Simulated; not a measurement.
# Timings for C4H8Si2: r²SCAN, CCSD(T) and more

C4H8Si2 (SMILES [SiH3][SiH]1C=CC=C1) has 14 atoms, and is taken here as neutral and with spin multiplicity 1. A run at the CCSD(T)/def2-SVP level (132 basis functions) took 8.4 s, on 2 threads of an Intel Xeon 6975P-C (Granite Rapids).

Neighbour distances include: Si–Si 2.35 Å, Si–C 1.88 Å, C–C 1.37 to 1.48 Å, Si–H 1.50 to 1.51 Å. Single points, run with an electronic-structure code. Each run used 2 threads of an Intel Xeon 6975P-C (Granite Rapids).
- MP2 (def2-TZVPP, 320 functions; 14 frozen orbitals): 9.3 s; energy −734.90821 hartree, correlation energy −0.87953 hartree
- CCSD(T) (def2-SVP, 132 functions; 14 frozen orbitals): 8.4 s; energy −734.47534 hartree, correlation energy −0.82068 hartree

No ratio is drawn from the two times, since the runs differ in settings.

Another geometry was used too. Neighbour distances include: Si–Si 2.31 Å, Si–C 1.89 Å, C–C 1.34 to 1.45 Å, Si–H 1.46 to 1.47 Å. Single point, run with an electronic-structure code. Settings: def2-SVP (132 functions); no search from other starts. r²SCAN-D4 took 1.4 s on 2 threads of an Intel Xeon 6975P-C (Granite Rapids). Result: energy −735.73155 hartree, HOMO–LUMO gap 3.62 eV.

The CCSD(T)/def2-SVP run was launched with `dft run input.yaml --threads 2 --pin off --max-ram 5220MiB --events-out events.jsonl --progress --plain --runs-dir runs`.

Times are wall-clock times, each measured once on a host shared with other jobs, which makes it rough. The program was a development build of December 2026, and later builds may differ in speed. Unless noted, its times include a search for a lower state from other starts. Results belong to these settings; their convergence is not shown here.
